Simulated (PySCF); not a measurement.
# How long does PBE0 take for C2H8GeO2Si?

C2H8GeO2Si (SMILES [GeH3][CH]1CO[SiH2]O1) has 14 atoms, and is taken here as neutral and with spin multiplicity 1. An NMR calculation at the PBE0/pcSseg-1 level (173 basis functions) finished in 28 s in PySCF, on 1 thread of an Arm Neoverse V1.

Neighbour distances include: Ge–C 1.99 Å, Si–O 1.64 Å, C–O 1.40 to 1.41 Å, C–C 1.54 Å. NMR calculations, run with PySCF 2.14.0 (with in-house routines). Settings: pcSseg-1 (173 functions); density fitting. Hardware for each run: 1 thread of an Arm Neoverse V1.

| Method | Mean C shielding (ppm) | Mean H shielding (ppm) | HOMO–LUMO gap (eV) | Wall time |
| --- | --- | --- | --- | --- |
| BHandHLYP | 120.5 | 27.81 | 10.10 | 21 s |
| PBE0 | 118.2 | 27.43 | 7.90 | 28 s |

No cost ratio is given, since the runs differ in settings.

Each time is the wall time of a single run on a host shared with other jobs, which makes it rough. The results hold for the settings shown, and need not be converged.
